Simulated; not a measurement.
# LiSiH3Te: results and run times by method

LiSiH3Te has 6 atoms, and is taken here as neutral and with spin multiplicity 1. A run at the CCSD(T)/def2-TZVPP level (153 basis functions) finished in 33 s, on 2 threads of an Arm Neoverse V1.

Neighbour distances include: Si–Te 2.44 Å, Li–Te 3.16 Å, Te–H 1.73 Å, Si–H 1.57 Å. Single points, run with an electronic-structure code. Settings: def2-TZVPP (153 functions); core potential. Each one ran with 2 threads of an Arm Neoverse V1.

| Method | Energy (hartree) | Correlation energy (hartree) | HOMO–LUMO gap (eV) | Wall time | Notes |
| --- | --- | --- | --- | --- | --- |
| PBE-D4 | −566.61869 | – | – | 2.2 s |  |
| r²SCAN-D4 | −566.86147 | – | – | 3.5 s |  |
| B3LYP-D4 | −566.92573 | – | – | 2.5 s |  |
| PBE0-D4 | −566.66162 | – | 3.07 | 2.4 s |  |
| ωB97M-V | −566.72058 | – | – | 9.5 s |  |
| CCSD(T) | −565.74068 | −0.67600 | – | 33 s | 9 frozen orbitals |

With matching settings and hardware, r²SCAN-D4 took about 1.6 times as long as PBE-D4, ωB97M-V about 4.4 times and CCSD(T) about 15 times.

The CCSD(T) run was launched with `dft run in.yaml --threads 2 --pin off --events-out ev --progress --plain --max-ram 4352MiB`.

Times are wall-clock times, each measured once on a host shared with other jobs, which makes it rough. The times of the program are those of a development build of December 2026. Unless noted, its times include a search for a lower state from other starts. Results belong to these settings; their convergence is not shown here.
